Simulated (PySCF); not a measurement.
# How long does TPSSh take for TmH2?

TmH2 has 3 atoms, and is taken here with a charge of +1 and with spin multiplicity 1. A run at the TPSSh level (43 basis functions) finished in 2.6 s in PySCF, on 2 threads of an Arm Neoverse V1, building on an earlier run. Every run below took under ten seconds.

Neighbour distances: Tm–H 1.88 Å. Single points with forces, computed with PySCF 2.14.0. Settings: Tm lcecp-1-SVP with ECP58, H def2-SVP (43 functions); density fitting; 12 f electrons in the core, outside the multiplicity; started from an earlier run. Each one ran with 2 threads of an Arm Neoverse V1.
- TPSSh: 2.6 s; energy −39.69815 hartree, HOMO–LUMO gap 4.04 eV
- ωB97X: 1.7 s; energy −39.69708 hartree, HOMO–LUMO gap 9.43 eV

No ratio is drawn from the two times, because of a start from an earlier run.

The TPSSh run was launched with `OMP_NUM_THREADS=2 python run.py`.

Each time is the wall time of a single run on a host shared with other jobs, which makes it rough. Results belong to these settings; their convergence is not shown here.
